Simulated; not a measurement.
# The cost of calculations on C3H3F3

C3H3F3 (SMILES FC=CC(F)F) has 9 atoms, and is taken here as neutral and with spin multiplicity 3, which need not be its ground state. A run at the PBE-QIDH/def2-TZVPP level (228 basis functions) finished in 11 s, on 4 threads of an Arm Neoverse V2. Every run below took under a minute.

Neighbour distances: C–F 1.33 to 1.36 Å, C–C 1.32 to 1.50 Å, C–H 1.08 to 1.10 Å. Single point, run with an electronic-structure code. Settings: def2-SVP (99 functions); unrestricted; no search from other starts. r²SCAN-D4 took 2.5 s on 2 threads of an Arm Neoverse V2. Result: energy −414.94538 hartree.

Another geometry was used too. Neighbour distances: C–F 1.33 to 1.36 Å, C–C 1.32 to 1.49 Å, C–H 1.08 to 1.10 Å. Single point with forces, run with an electronic-structure code. Settings: def2-TZVPP (228 functions); unrestricted; density fitting. PBE-QIDH (6 frozen orbitals) took 11 s on 4 threads of an Arm Neoverse V2. Result: energy −415.15369 hartree.

The PBE-QIDH/def2-TZVPP run was launched with `dft run in.yaml --threads 4 --pin off --events-out ev --progress --plain --max-ram 10444MiB`.

Times are wall-clock times, each measured once on a host shared with other jobs, which makes it rough. The program was a development build of December 2026, and later builds may differ in speed. Unless noted, its times include a search for a lower state from other starts. The results hold for the settings shown, and need not be converged.
